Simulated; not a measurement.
# The cost of calculations on CoO2

CoO2 has 3 atoms, and is taken here as neutral and with spin multiplicity 2. A run at the CCSD(T)/def2-TZVPPD level (147 basis functions) took 3.1 min, on 4 threads of an Arm Neoverse N1, building on an earlier run. Every run below took under five minutes.

Neighbour distances: Co–O 1.60 Å. Single points, run with an electronic-structure code. Settings: unrestricted. Hardware for each run: 4 threads of an Arm Neoverse N1.

| Method | Basis | Energy (hartree) | Correlation energy (hartree) | Wall time | Notes |
| --- | --- | --- | --- | --- | --- |
| PBE-D4 | def2-TZVPD (128 functions) | −1532.86303 | – | 29 s |  |
| r²SCAN-D4 | def2-TZVPD (128 functions) | −1533.12554 | – | 51 s | no search from other starts; started from an earlier run |
| B97 | def2-SVP (59 functions) | −1532.63205 | – | 78 s | no search from other starts; also forces |
| CCSD(T) | def2-TZVPPD (147 functions) | −1532.16470 | −1.08940 | 3.1 min | 7 frozen orbitals; no search from other starts; started from an earlier run |

No ratio to PBE-D4/def2-TZVPD is drawn for r²SCAN-D4/def2-TZVPD, B97/def2-SVP or CCSD(T)/def2-TZVPPD, since the runs differ in settings. ⟨S²⟩ of the unrestricted determinant reaches 2.68, against 0.75 for a pure spin state. The T1 diagnostic reaches 0.082, so coupled cluster is less dependable here than usual.

The CCSD(T)/def2-TZVPPD run was launched with `dft run in.yaml --threads 4 --pin off --events-out ev --progress --plain --max-ram 3916MiB`.

Times are wall-clock times, each measured once on a shared host, where other jobs can slow it. The times of the program are those of a development build of December 2026. Unless noted, its times include a search for a lower state from other starts. The results hold for the settings shown, and need not be converged.
